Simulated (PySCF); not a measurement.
# The cost of calculations on C2H5BF2Si2

C2H5BF2Si2 (SMILES FB(F)[SiH2]C#C[SiH3]) has 12 atoms, and is taken here as neutral and with spin multiplicity 1. An NMR calculation at the PBE0/pcSseg-1 level (158 basis functions) took 15 s in PySCF, on 1 thread of an Arm Neoverse V1.

Neighbour distances include: Si–C 1.84 Å, B–Si 2.03 Å, B–F 1.32 Å, C–C 1.22 Å. NMR calculations, computed with PySCF 2.14.0 (with in-house routines). Settings: pcSseg-1 (158 functions); density fitting. Each one ran with 1 thread of an Arm Neoverse V1.
- B97-D: 21 s; mean C shielding 73.0 ppm, mean H shielding 27.33 ppm, HOMO–LUMO gap 4.77 eV
- BP86: 21 s; mean C shielding 68.7 ppm, mean H shielding 27.03 ppm, HOMO–LUMO gap 4.70 eV
- B97-2: 15 s; mean C shielding 73.0 ppm, mean H shielding 27.30 ppm, HOMO–LUMO gap 6.51 eV
- CAM-B3LYP: 22 s; mean C shielding 66.9 ppm, mean H shielding 27.29 ppm, HOMO–LUMO gap 9.22 eV
- PBE0: 15 s; mean C shielding 70.1 ppm, mean H shielding 27.11 ppm, HOMO–LUMO gap 6.78 eV

On like hardware and at like settings, PBE0 took about 0.72 times as long as B97-D. A ratio under one can come from fewer iterations or a quieter host.

Times are wall-clock times, each measured once on a host shared with other jobs, which makes it rough. The results hold for the settings shown, and need not be converged.
